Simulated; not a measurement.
# Timings for C3H9BO: PBE, CCSD(T) and more

C3H9BO (SMILES CCCBO) has 14 atoms, and is taken here as neutral and with spin multiplicity 1. A run at the CCSD(T)/def2-TZVPP level (281 basis functions) took 4.1 min, on 4 threads of an Arm Neoverse V1. Every run below took under five minutes.

Neighbour distances include: B–O 1.35 Å, C–C 1.52 Å, B–C 1.57 Å, O–H 0.96 Å. Single points, computed with an electronic-structure code. Each run used 4 threads of an Arm Neoverse V1.

| Method | Basis | Energy (hartree) | Correlation energy (hartree) | HOMO–LUMO gap (eV) | Dipole (D) | Wall time | Notes |
| --- | --- | --- | --- | --- | --- | --- | --- |
| PBE-D4 | def2-TZVPP (281 functions) | −219.65847 | – | 6.12 | 1.93 | 2.8 s | also forces |
| r²SCAN-D4 | def2-TZVPP (281 functions) | −219.81945 | – | 6.82 | 1.96 | 5.5 s | also forces |
| B3LYP-D4 | def2-TZVPP (281 functions) | −219.97920 | – | 8.12 | 1.94 | 5.5 s | also forces |
| PBE0-D4 | def2-TZVPP (281 functions) | −219.69022 | – | 8.56 | – | 3.1 s |  |
| ωB97X-V | def2-TZVPP (281 functions) | −219.88625 | – | 13.19 | – | 8.5 s |  |
| B2PLYP | def2-TZVPP (281 functions) | −219.75784 | – | – | – | 6.0 s | 5 frozen orbitals |
| MP2 | def2-QZVPP (555 functions) | −219.47572 | −0.93119 | – | – | 31 s | 5 frozen orbitals |
| CCSD(T) | def2-TZVPP (281 functions) | −219.48841 | −0.95449 | – | – | 4.1 min | 5 frozen orbitals |

At the same numerical settings on the same kind of machine, r²SCAN-D4/def2-TZVPP took about 2.0 times as long as PBE-D4/def2-TZVPP, and B3LYP-D4/def2-TZVPP about 2.0 times. No ratio to PBE-D4/def2-TZVPP is drawn for the other higher levels, since the runs differ in settings.

The CCSD(T)/def2-TZVPP run was launched with `dft run in.yaml --threads 4 --pin off --events-out ev --progress --plain --max-ram 10444MiB`.

Times are wall-clock times, each measured once on a host shared with other jobs, which makes it rough. The times of the program are those of a development build of December 2026. Unless noted, its times include a search for a lower state from other starts. Results belong to these settings; their convergence is not shown here.
